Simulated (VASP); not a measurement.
# The cost of calculations on MgCd2Te3

The system is a periodic cell of composition MgCd2Te3. A run at the r²SCAN level (6 atoms, 6×6×8 k mesh) finished in 39 min in VASP, with 1 MPI rank on an Intel Xeon.

Cell: 6 atoms, edges of 7.321, 7.321 and 4.588 Å, angles of 90.1°, 90.1° and 50.1°, 31.43 Å³ per atom. Single points with forces and stress, run with VASP 6.6.1. Settings: a 6×6×8 k mesh; no spin polarisation.

| Method | Basis | Gap (eV) | Pressure (GPa) | Largest force (eV/Å) | Wall time | Hardware | Notes |
| --- | --- | --- | --- | --- | --- | --- | --- |
| PBE | PAW (Cd, Mg, Te), 600 eV | none | 0.0 | 0.022 | 9.4 min | 1 MPI rank, AMD EPYC (Zen 5) |  |
| r²SCAN | PAW (Cd, Mg, Te), 660 eV | none | −0.9 | 0.102 | 39 min | 1 MPI rank, Intel Xeon | also fields on a grid |

No cost ratio is given, since the runs differ in hardware and settings. The time of r²SCAN includes a first step with PBE, which took 10 min.

Each step of the r²SCAN run was launched with `mpirun -np 1 vasp_std > vasp.out`.

Each time is the wall time of a single run on a host shared with other jobs, which makes it rough. Results belong to these settings; their convergence is not shown here.
